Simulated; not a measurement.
# C6H5NP2: results and run times by method

C6H5NP2 (SMILES Cc1pcc(C#N)cp1) has 14 atoms, and is taken here as neutral and with spin multiplicity 1. A run at the CCSD(T)/def2-SVP level (159 basis functions) finished in 51 s, on 4 threads of an Arm Neoverse V1. Every run below took under a minute.

Neighbour distances: C–P 1.74 to 1.75 Å, C–N 1.17 Å, C–C 1.41 to 1.51 Å, C–H 1.10 Å. Single points, run with an electronic-structure code. Each one ran with 4 threads of an Arm Neoverse V1.

| Method | Basis | Energy (hartree) | Correlation energy (hartree) | Wall time | Notes |
| --- | --- | --- | --- | --- | --- |
| MP2 | def2-TZVPP (371 functions) | −967.54910 | −1.43068 | 20 s | 17 frozen orbitals |
| CCSD(T) | def2-SVP (159 functions) | −966.84206 | −1.27768 | 51 s | 17 frozen orbitals |

No cost ratio is given, since the runs differ in settings.

Another geometry was used too. Neighbour distances: C–P 1.73 to 1.74 Å, C–N 1.15 Å, C–C 1.39 to 1.51 Å, C–H 1.08 to 1.09 Å. Single point, computed with an electronic-structure code. Settings: def2-SVP (159 functions); no search from other starts. r²SCAN-D4 took 2.6 s on 4 threads of an Arm Neoverse V1. Result: energy −968.42443 hartree.

The CCSD(T)/def2-SVP run was launched with `dft run input.yaml --threads 4 --pin off --max-ram 7830MiB --events-out events.jsonl --progress --plain --runs-dir runs`.

Times are wall-clock times, each measured once on a shared host, where other jobs can slow it. The times of the program are those of a development build of December 2026. Unless noted, its times include a search for a lower state from other starts. Results belong to these settings; their convergence is not shown here.
